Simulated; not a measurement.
# How long does HSE06 take for C129?

The system is a supercell of composition C129 with a charge of +2 per cell. A run at the HSE06 level (129 atoms, 1×1×1 shifted k mesh) finished in 35 s, on one NVIDIA GB300 GPU and 8 threads of an Arm Neoverse V2. Every run below took under a minute.

Cell: 129 atoms, edges of 10.052 Å, angles of 60°, 5.57 Å³ per atom. Single point with forces, populations and analysis of states, run with an electronic-structure code. Settings: plane waves to 420 eV with PAW; a 1×1×1 shifted k mesh; no spin polarisation; symmetry off. HSE06 took 35 s on one NVIDIA GB300 GPU and 8 threads of an Arm Neoverse V2. Result: gap 1.50 eV, largest force 0.507 eV/Å.

The forces show that the atoms are well away from equilibrium.

Starting cell: 129 atoms, edges of 10.052 Å, angles of 60°, 5.57 Å³ per atom. Its atoms' positions may differ from those above. Relaxation of the atoms, run with an electronic-structure code. Further output: populations. Settings: plane waves to 420 eV with PAW; a 1×1×1 shifted k mesh; no spin polarisation; symmetry off. PBEsol took 44 s on one NVIDIA GB300 GPU and 8 threads of an Arm Neoverse V2. Result: gap 0.60 eV.

Each time is the wall time of a single run on a host shared with other jobs, which makes it rough. Other jobs may have used the GPU too. The program was a development build of December 2026, and later builds may differ in speed. Gaps lie between the cell's highest filled and lowest empty level on the k mesh. The 1×1×1 mesh is coarse, and a denser one would cost more. Results belong to these settings; their convergence is not shown here.
